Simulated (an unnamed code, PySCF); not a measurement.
# How long does MP2 take for C4H6BN?

C4H6BN (SMILES Bn1cccc1) has 12 atoms, and is taken here as neutral and with spin multiplicity 1. A run at the MP2/def2-TZVPP level (270 basis functions) took 5.7 s in the unnamed code, on 2 threads of an Intel Xeon 6975P-C (Granite Rapids).

Neighbour distances include: C–N 1.39 Å, B–N 1.42 Å, C–C 1.36 to 1.44 Å, C–H 1.09 Å. NMR calculations, run with PySCF 2.14.0 (with in-house routines). Settings: pcSseg-2 (300 functions); density fitting. Each run used 1 thread of an Arm Neoverse V2.

| Method | Mean C shielding (ppm) | Mean H shielding (ppm) | HOMO–LUMO gap (eV) |
| --- | --- | --- | --- |
| KT3 | 60.5 | 25.02 | 3.37 |
| PBE | 48.9 | 24.68 | 3.32 |
| B3LYP | 46.9 | 24.94 | 4.83 |
| BHandHLYP | 51.0 | 24.98 | 7.07 |
| PBE0 | 51.9 | 24.71 | 5.24 |

Another geometry was used too. Neighbour distances include: C–N 1.40 Å, C–C 1.37 to 1.44 Å, B–N 1.42 Å, C–H 1.09 Å. Single points, run with the unnamed code. Hardware for each run: 2 threads of an Intel Xeon 6975P-C (Granite Rapids).

| Method | Basis | Energy (hartree) | Correlation energy (hartree) | Wall time | Notes |
| --- | --- | --- | --- | --- | --- |
| MP2 | def2-TZVPP (270 functions) | −235.12795 | −0.93793 | 5.7 s | 6 frozen orbitals |
| CCSD(T) | def2-SVP (114 functions) | −234.78075 | −0.84737 | 5.7 s | 6 frozen orbitals |

No cost ratio is given, since the runs differ in settings.

Another geometry was used too. Neighbour distances include: C–N 1.38 Å, C–C 1.35 to 1.43 Å, B–N 1.41 Å, C–H 1.07 Å. Single point, run with the unnamed code. Settings: def2-SVP (114 functions); no search from other starts. r²SCAN-D4 took 1.2 s on 2 threads of an Intel Xeon 6975P-C (Granite Rapids). Result: energy −235.32398 hartree, HOMO–LUMO gap 3.77 eV.

The MP2/def2-TZVPP run was launched with `dft run input.yaml --threads 2 --pin off --max-ram 5220MiB --events-out events.jsonl --progress --plain --runs-dir runs`.

Each time is the wall time of a single run on a host shared with other jobs, which makes it rough. The times of the unnamed code are those of a development build of December 2026. Unless noted, its times include a search for a lower state from other starts. The results hold for the settings shown, and need not be converged.
